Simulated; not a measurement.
# How long does CCSD(T) take for CHAlF2O?

CHAlF2O (SMILES [F][Al-]1([F])[CH+][O]1) has 6 atoms, and is taken here as neutral and with spin multiplicity 1. A run at the CCSD(T)/def2-SVP level (79 basis functions) needed 15 s, on 1 thread of an AMD EPYC (Zen 3). Every run below took under a minute.

Neighbour distances include: Al–F 1.65 Å, Al–O 1.92 Å, Al–C 1.91 Å, C–O 1.26 Å. Single points, run with an electronic-structure code. Hardware for each run: 1 thread of an AMD EPYC (Zen 3).

| Method | Basis | Energy (hartree) | Correlation energy (hartree) | Wall time | Notes |
| --- | --- | --- | --- | --- | --- |
| MP2 | def2-TZVPP (180 functions) | −555.35022 | −0.95233 | 12 s | 9 frozen orbitals |
| CCSD(T) | def2-SVP (79 functions) | −554.67996 | −0.76666 | 15 s | 9 frozen orbitals |

No ratio is drawn from the two times, since the runs differ in settings.

Another geometry was used too. Neighbour distances include: Al–F 1.64 Å, Al–O 1.94 Å, Al–C 1.94 Å, C–O 1.26 Å. Single point, run with an electronic-structure code. Settings: def2-SVP (79 functions); no search from other starts. r²SCAN-D4 took 4.5 s on 1 thread of an AMD EPYC (Zen 3). Result: energy −555.67948 hartree.

The CCSD(T)/def2-SVP run was launched with `dft run input.yaml --threads 1 --pin off --max-ram 2610MiB --events-out events.jsonl --progress --plain --runs-dir runs`.

Each time is the wall time of a single run on a host shared with other jobs, which makes it rough. The program was a development build of December 2026, and later builds may differ in speed. Unless noted, its times include a search for a lower state from other starts. Results belong to these settings; their convergence is not shown here.
